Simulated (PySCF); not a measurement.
C14H8O2S at 3 levels of theory: results, times and hardware

C14H8O2S (SMILES C#Cc1ccc2c(c1)S(=O)(=O)c1ccccc1-2) has 25 atoms, and is taken here as neutral and with spin multiplicity 1. An NMR calculation at the PBE0/pcSseg-1 level (336 basis functions) took 44 s in PySCF, on 1 thread of an Arm Neoverse V1. Every run below took under a minute.

Neighbour distances: S–O 1.44 Å, C–S 1.80 Å, C–C 1.20 to 1.46 Å, C–H 1.05 to 1.08 Å. NMR calculations, run with PySCF 2.14.0 (with in-house routines). Settings: density fitting. Each run used 1 thread of an Arm Neoverse V1.

Method     Basis                     Mean C shielding (ppm)  Mean H shielding (ppm)  HOMO–LUMO gap (eV)  Wall time
KT2        pcSseg-1 (336 functions)  66.7                    24.52                   3.10                27 s
CAM-B3LYP  pcseg-1 (282 functions)   65.2                    24.58                   6.80                55 s
PBE0       pcSseg-1 (336 functions)  57.7                    24.27                   4.71                44 s

At the same numerical settings on the same kind of machine, PBE0/pcSseg-1 took about 1.6 times as long as KT2/pcSseg-1. No ratio to KT2/pcSseg-1 is drawn for CAM-B3LYP/pcseg-1, since the runs differ in settings.

Each time is the wall time of a single run on a shared host, where other jobs can slow it. The results hold for the settings shown, and need not be converged.
